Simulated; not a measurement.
# C4H8Sn at 2 levels of theory: results, times and hardware

C4H8Sn has 13 atoms, and is taken here as neutral and with spin multiplicity 1. A run at the r²SCAN-D4/def2-SVP level (122 basis functions) needed 1.3 s, on 2 threads of an Intel Xeon 6975P-C (Granite Rapids). Every run below took under ten seconds.

Neighbour distances: Sn–C 2.23 Å, C–C 1.33 Å, Sn–H 1.80 Å, C–H 1.08 to 1.09 Å. No bond of normal length joins C2H4Sn and C2H4, which come within 2.78 Å. Single points, run with an electronic-structure code. Hardware for each run: 2 threads of an Intel Xeon 6975P-C (Granite Rapids).
- r²SCAN-D4 (def2-SVP, 122 functions; no search from other starts; core potential): 1.3 s; energy −371.30717 hartree, HOMO–LUMO gap 3.10 eV
- HF (STO-3G, 55 functions): 0.42 s; energy −6117.41327 hartree

No cost ratio is given, since the runs differ in settings.

The r²SCAN-D4/def2-SVP run was launched with `dft run input.yaml --threads 2 --pin off --max-ram 5220MiB --events-out events.jsonl --progress --plain --runs-dir runs`.

Each time is the wall time of a single run on a shared host, where other jobs can slow it. The program was a development build of December 2026, and later builds may differ in speed. Unless noted, its times include a search for a lower state from other starts. The results hold for the settings shown, and need not be converged.
